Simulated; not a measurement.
# The cost of calculations on MoH4SO4

MoH4SO4 has 10 atoms, and is taken here with a charge of +1 and with spin multiplicity 2. A run at the PBE0/def2-SVPD level (185 basis functions) finished in 51 s, on 2 threads of an Arm Neoverse V1. Every run below took under a minute.

Neighbour distances: Mo–S 2.10 Å, Mo–O 1.86 to 2.03 Å, O–H 0.96 to 0.97 Å. Single point with forces, computed with an electronic-structure code. Settings: STO-3G (60 functions); unrestricted. r²SCAN0-D4 took 29 s on 4 threads of an Arm Neoverse V2. Result: energy −4630.61124 hartree.

⟨S²⟩ of the unrestricted determinant reaches 1.05, against 0.75 for a pure spin state.

Another geometry was used too. Neighbour distances: Mo–S 2.10 Å, Mo–O 1.87 to 1.92 Å, O–H 0.97 Å. Single point, computed with an electronic-structure code. Settings: def2-SVPD (185 functions); unrestricted; core potential. PBE0 took 51 s on 2 threads of an Arm Neoverse V1. Result: energy −768.68576 hartree.

The PBE0/def2-SVPD run was launched with `dft run input.yaml --threads 2 --pin off --max-ram 5220MiB --events-out events.jsonl --progress --plain --runs-dir runs`.

Each time is the wall time of a single run on a shared host, where other jobs can slow it. The times of the program are those of a development build of December 2026. Unless noted, its times include a search for a lower state from other starts. Results belong to these settings; their convergence is not shown here.
